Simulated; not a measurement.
# How long does MP2 take for C7H14?

C7H14 has 21 atoms, and is taken here with a charge of +1 and with spin multiplicity 2. A run at the MP2/def2-QZVPP level (819 basis functions) took 17 s, on one NVIDIA H100 GPU and 2 threads of an AMD EPYC 7R13 (Zen 3).

Neighbour distances: C–C 1.33 to 1.53 Å, C–H 1.08 to 1.10 Å. Single points, run with an electronic-structure code. Settings: unrestricted. Each one ran with one NVIDIA H100 GPU and 2 threads of an AMD EPYC 7R13 (Zen 3).

| Method | Basis | Energy (hartree) | Correlation energy (hartree) | Wall time | Notes |
| --- | --- | --- | --- | --- | --- |
| PBE-D4 | def2-TZVPP (413 functions) | −274.53760 | – | 9.0 s |  |
| r²SCAN-D4 | def2-TZVPP (413 functions) | −274.74463 | – | 13 s |  |
| B3LYP-D4 | def2-TZVPP (413 functions) | −274.94964 | – | 8.1 s |  |
| PBE0-D4 | def2-TZVPP (413 functions) | −274.57858 | – | 7.0 s |  |
| ωB97M-V | def2-TZVPP (413 functions) | −274.74602 | – | 14 s |  |
| B2PLYP | def2-TZVPP (413 functions) | −274.63702 | – | 8.0 s | 7 frozen orbitals |
| MP2 | def2-TZVPP (413 functions) | −274.15412 | −1.14395 | 3.9 s | 7 frozen orbitals |
| MP2 | def2-QZVPP (819 functions) | −274.23966 | −1.21658 | 17 s | 7 frozen orbitals |

No ratio to PBE-D4/def2-TZVPP is drawn for the higher levels, because of different settings or searches for a lower state.

The MP2/def2-QZVPP run was launched with `dft run in.yaml --threads 2 --pin off --events-out ev --progress --plain --max-ram 20480MiB --backend cuda --devices 0, --max-vram 18GiB`.

Each time is the wall time of a single run on a host shared with other jobs, which makes it rough. Other jobs may have used the GPU too. The program was a development build of December 2026, and later builds may differ in speed. Unless noted, its times include a search for a lower state from other starts. The results hold for the settings shown, and need not be converged.
